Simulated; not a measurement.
How long does HSE06 take for WSe2?

The system is a periodic cell of composition WSe2. A run at the HSE06 level (72 atoms, 1×1×1 shifted k mesh) finished in 93 s, on one NVIDIA H100 GPU and 4 threads of an AMD EPYC 7R13 (Zen 3). Every run below took under five minutes.

Cell: 72 atoms, space group P6_3/mmc, edges of 11.258, 11.258 and 12.826 Å, angles of 90°, 90° and 120°, 19.55 Å³ per atom. Single points with forces, computed with an electronic-structure code. Settings: a 1×1×1 shifted k mesh; no spin polarisation. Each run used one NVIDIA H100 GPU and 4 threads of an AMD EPYC 7R13 (Zen 3).

Method  Basis                         Gap (eV)  Pressure (GPa)  Largest force (eV/Å)  Wall time  Notes
PBE     PAW (an earlier set), 420 eV  1.84      –               0.511                 2.1 s
r²SCAN  PAW (an earlier set), 500 eV  1.98      5.8             0.164                 2.7 s      also stress
HSE06   PAW (an earlier set), 420 eV  2.39      3.4             0.028                 93 s       also stress

No ratio to PBE is drawn for r²SCAN or HSE06, since the runs differ in settings. The gap is 0.55 eV wider with HSE06 than with PBE.

Times are wall-clock times, each measured once on a host shared with other jobs, which makes it rough. Other jobs may have used the GPU too. The times of the program are those of a development build of December 2026. Gaps are read on the k mesh, which can miss the band edges. Results belong to these settings; their convergence is not shown here.
